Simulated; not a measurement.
# The cost of calculations on C2H7AlN2Si

C2H7AlN2Si (SMILES [SiH3]NC=[C]1[NH][AlH]1) has 13 atoms, and is taken here as neutral and with spin multiplicity 1. A run at the CCSD(T)/def2-TZVPP level (306 basis functions) finished in 14 min, on 4 threads of an Arm Neoverse V2.

Neighbour distances include: Si–N 1.72 Å, Al–N 1.75 Å, Al–C 1.86 Å, C–N 1.41 to 1.45 Å. Single points, computed with an electronic-structure code. Each one ran with 4 threads of an Arm Neoverse V2.

| Method | Basis | Energy (hartree) | Correlation energy (hartree) | HOMO–LUMO gap (eV) | Dipole (D) | Wall time | Notes |
| --- | --- | --- | --- | --- | --- | --- | --- |
| PBE-D4 | def2-TZVPP (306 functions) | −721.37773 | – | 2.05 | 2.56 | 3.1 s | also forces |
| r²SCAN-D4 | def2-TZVPP (306 functions) | −721.73222 | – | 2.51 | 2.65 | 6.0 s | also forces |
| B3LYP-D4 | def2-TZVPP (306 functions) | −721.95888 | – | 3.39 | 2.65 | 6.0 s | also forces |
| PBE0-D4 | def2-TZVPP (306 functions) | −721.43780 | – | 3.79 | – | 3.8 s |  |
| ωB97X-V | def2-TZVPP (306 functions) | −721.74512 | – | 7.85 | – | 9.5 s |  |
| B2PLYP | def2-TZVPP (306 functions) | −721.49704 | – | – | – | 7.5 s | 14 frozen orbitals |
| MP2 | def2-QZVPP (578 functions) | −720.62136 | −0.99817 | – | – | 30 s | 14 frozen orbitals |
| CCSD(T) | def2-TZVPP (306 functions) | −720.61831 | −1.02075 | – | – | 14 min | 14 frozen orbitals |

With matching settings and hardware, r²SCAN-D4/def2-TZVPP took about 1.9 times as long as PBE-D4/def2-TZVPP, and B3LYP-D4/def2-TZVPP about 1.9 times. No ratio to PBE-D4/def2-TZVPP is drawn for the other higher levels, since the runs differ in settings.

The CCSD(T)/def2-TZVPP run was launched with `dft run in.yaml --threads 4 --pin off --events-out ev --progress --plain --max-ram 10444MiB`.

Times are wall-clock times, each measured once on a shared host, where other jobs can slow it. The times of the program are those of a development build of December 2026. Unless noted, its times include a search for a lower state from other starts. The results hold for the settings shown, and need not be converged.
